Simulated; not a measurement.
# What PBE and CCSD(T) cost for CH6BP

CH6BP has 9 atoms, and is taken here with a charge of +1 and with spin multiplicity 2. A run at the CCSD(T)/def2-TZVPP level (188 basis functions) took 4.8 min, on 2 threads of an Intel Xeon Platinum 8375C (Ice Lake). Every run below took under five minutes.

Neighbour distances include: B–P 1.88 Å, B–C 1.56 Å, P–H 1.41 Å, C–H 1.09 to 1.10 Å. Single points, computed with an electronic-structure code. Settings: unrestricted. Hardware for each run: 2 threads of an Intel Xeon Platinum 8375C (Ice Lake).

| Method | Basis | Energy (hartree) | Correlation energy (hartree) | Wall time | Notes |
| --- | --- | --- | --- | --- | --- |
| PBE-D4 | def2-TZVPP (188 functions) | −407.33209 | – | 3.3 s |  |
| r²SCAN-D4 | def2-TZVPP (188 functions) | −407.52507 | – | 5.5 s |  |
| B3LYP-D4 | def2-TZVPP (188 functions) | −407.63231 | – | 3.3 s |  |
| PBE0-D4 | def2-TZVPP (188 functions) | −407.37810 | – | 3.5 s |  |
| ωB97M-V | def2-TZVPP (188 functions) | −407.51619 | – | 10 s |  |
| B2PLYP | def2-TZVPP (188 functions) | −407.39754 | – | 6.5 s | 7 frozen orbitals |
| MP2 | def2-QZVPP (364 functions) | −406.94062 | −0.42511 | 15 s | 7 frozen orbitals |
| CCSD(T) | def2-TZVPP (188 functions) | −406.96737 | −0.46498 | 4.8 min | 7 frozen orbitals |

No ratio to PBE-D4/def2-TZVPP is drawn for the higher levels, because of different settings or searches for a lower state.

Another geometry was used too. Neighbour distances include: B–P 1.97 Å, B–C 1.63 Å, P–H 1.48 Å, C–H 1.15 Å. The geometry need not be a minimum. Single point, computed with an electronic-structure code. Settings: aug-cc-pVTZ (280 functions); unrestricted. RPA@HSE06 (7 frozen orbitals) took 22 s on 2 threads of an Intel Xeon Platinum 8375C (Ice Lake). Result: energy −407.18605 hartree, correlation energy −0.71812 hartree.

The CCSD(T)/def2-TZVPP run was launched with `dft run in.yaml --threads 2 --pin off --events-out ev --progress --plain --max-ram 4352MiB`.

Each time is the wall time of a single run on a host shared with other jobs, which makes it rough. The times of the program are those of a development build of December 2026. Unless noted, its times include a search for a lower state from other starts. Results belong to these settings; their convergence is not shown here.
